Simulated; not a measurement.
The cost of calculations on C4H8O2Si

C4H8O2Si (SMILES O=CC1OCC1[SiH3]) has 15 atoms, and is taken here as neutral and with spin multiplicity 1. A run at the CCSD(T)/def2-SVP level (142 basis functions) finished in 16 s, on 2 threads of an Intel Xeon 6975P-C (Granite Rapids). Every run below took under a minute.

Neighbour distances include: Si–C 1.89 Å, C–O 1.20 to 1.43 Å, C–C 1.51 to 1.55 Å, Si–H 1.49 Å. Single points, run with an electronic-structure code. Hardware for each run: 2 threads of an Intel Xeon 6975P-C (Granite Rapids).

Method   Basis                       Energy (hartree)  Correlation energy (hartree)  Wall time  Notes
MP2      def2-TZVPP (340 functions)  −596.09730        −1.23822                      10 s       11 frozen orbitals
CCSD(T)  def2-SVP (142 functions)    −595.49538        −1.09430                      16 s       11 frozen orbitals

No ratio is drawn from the two times, since the runs differ in settings.

Another geometry was used too. Neighbour distances include: Si–C 1.90 Å, C–O 1.20 to 1.43 Å, C–C 1.50 to 1.55 Å, Si–H 1.46 Å. Single point, computed with an electronic-structure code. Settings: def2-SVP (142 functions); no search from other starts. r²SCAN-D4 took 1.6 s on 2 threads of an Intel Xeon 6975P-C (Granite Rapids). Result: energy −596.59314 hartree, HOMO–LUMO gap 3.99 eV.

The CCSD(T)/def2-SVP run was launched with:
    dft run input.yaml --threads 2 --pin off --max-ram 5220MiB --events-out events.jsonl --progress --plain --runs-dir runs

Times are wall-clock times, each measured once on a shared host, where other jobs can slow it. The times of the program are those of a development build of December 2026. Unless noted, its times include a search for a lower state from other starts. Results belong to these settings; their convergence is not shown here.
